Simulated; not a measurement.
What PBE and RPA@PBE cost for Re2O6

Re2O6 has 8 atoms, and is taken here with a charge of −1 and with spin multiplicity 2. A run at the RPA@PBE/def2-TZVPD level (326 basis functions) took 30 s, on 4 threads of an Arm Neoverse V2, building on an earlier run. Every run below took under a minute.

Neighbour distances: Re–Re 2.57 Å, Re–O 1.71 to 1.98 Å, O–O 1.48 Å. Single points, computed with an electronic-structure code. Settings: def2-TZVPD (326 functions); unrestricted; no search from other starts; core potential; started from an earlier run. Hardware for each run: 4 threads of an Arm Neoverse V2.

Method     Energy (hartree)  Correlation energy (hartree)  Wall time  Notes
PBE-D4     −608.08479        –                             11 s       also forces
r²SCAN-D4  −608.27360        –                             20 s
B3LYP-D4   −608.42687        –                             27 s
PBE0-D4    −607.86305        –                             29 s
MP2        −606.89498        −2.44125                      42 s       6 frozen orbitals
RPA@PBE    −607.67354        −3.42398                      30 s       6 frozen orbitals

No ratio to PBE-D4 is drawn for the higher levels, since the runs differ in settings. ⟨S²⟩ of the unrestricted determinant reaches 1.02, against 0.75 for a pure spin state.

The RPA@PBE run was launched with:
    dft run in.yaml --threads 4 --pin off --events-out ev --progress --plain --max-ram 4787MiB

Each time is the wall time of a single run on a shared host, where other jobs can slow it. The program was a development build of December 2026, and later builds may differ in speed. Results belong to these settings; their convergence is not shown here.
